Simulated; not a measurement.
# What r²SCAN and CCSD(T) cost for C6H7Cl

C6H7Cl (SMILES ClC1=CC=CCC1) has 14 atoms, and is taken here as neutral and with spin multiplicity 1. A run at the CCSD(T)/def2-SVP level (137 basis functions) took 52 s, on 2 threads of an Arm Neoverse V1. Every run below took under a minute.

Neighbour distances: C–Cl 1.75 Å, C–C 1.35 to 1.54 Å, C–H 1.09 to 1.11 Å. Single points, run with an electronic-structure code. Each one ran with 2 threads of an Arm Neoverse V1.

| Method | Basis | Energy (hartree) | Correlation energy (hartree) | Wall time | Notes |
| --- | --- | --- | --- | --- | --- |
| MP2 | def2-TZVPP (326 functions) | −692.00526 | −1.15983 | 20 s | 11 frozen orbitals |
| CCSD(T) | def2-SVP (137 functions) | −691.47128 | −1.03590 | 52 s | 11 frozen orbitals |

No cost ratio is given, since the runs differ in settings.

Another geometry was used too. Neighbour distances: C–Cl 1.73 Å, C–C 1.33 to 1.53 Å, C–H 1.08 to 1.10 Å. Single point, run with an electronic-structure code. Settings: def2-SVP (137 functions); no search from other starts. r²SCAN-D4 took 4.2 s on 2 threads of an Arm Neoverse V1. Result: energy −692.53825 hartree, HOMO–LUMO gap 3.65 eV.

The CCSD(T)/def2-SVP run was launched with `dft run input.yaml --threads 2 --pin off --max-ram 5220MiB --events-out events.jsonl --progress --plain --runs-dir runs`.

Times are wall-clock times, each measured once on a shared host, where other jobs can slow it. The program was a development build of December 2026, and later builds may differ in speed. Unless noted, its times include a search for a lower state from other starts. The results hold for the settings shown, and need not be converged.
